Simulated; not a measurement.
# The cost of calculations on C6H5Cl3OV

C6H5Cl3OV has 16 atoms, and is taken here with a charge of −1 and with spin multiplicity 1. A run at the PBE0-D4/def2-TZVP level (403 basis functions) needed 2.1 min, on 6 threads of an Intel Xeon at 2.7 GHz. Every run below took under five minutes.

Neighbour distances include: V–Cl 2.16 to 2.17 Å, V–O 1.75 Å, C–O 1.36 Å, C–C 1.40 to 1.41 Å. Single points, computed with an electronic-structure code. Settings: def2-TZVP (403 functions); no search from other starts. Hardware for each run: 6 threads of an Intel Xeon at 2.7 GHz.
- PBE-D4 (started from an earlier run): 8.5 s; energy −2630.76372 hartree
- B97M-V (started from an earlier run): 1.9 min; energy −2631.30450 hartree
- PBE0-D4: 2.1 min; energy −2630.88954 hartree, HOMO–LUMO gap 2.42 eV

No ratio to PBE-D4 is drawn for B97M-V or PBE0-D4, because of different settings or a start from an earlier run. The highest filled level lies above zero in at least one run, where the extra charge is then held only by the finite basis.

The PBE0-D4 run was launched with `dft run in.yaml --threads 6 --pin off --events-out ev --progress --plain --max-ram 7833MiB`.

Each time is the wall time of a single run on a host shared with other jobs, which makes it rough. The times of the program are those of a development build of December 2026. Results belong to these settings; their convergence is not shown here.
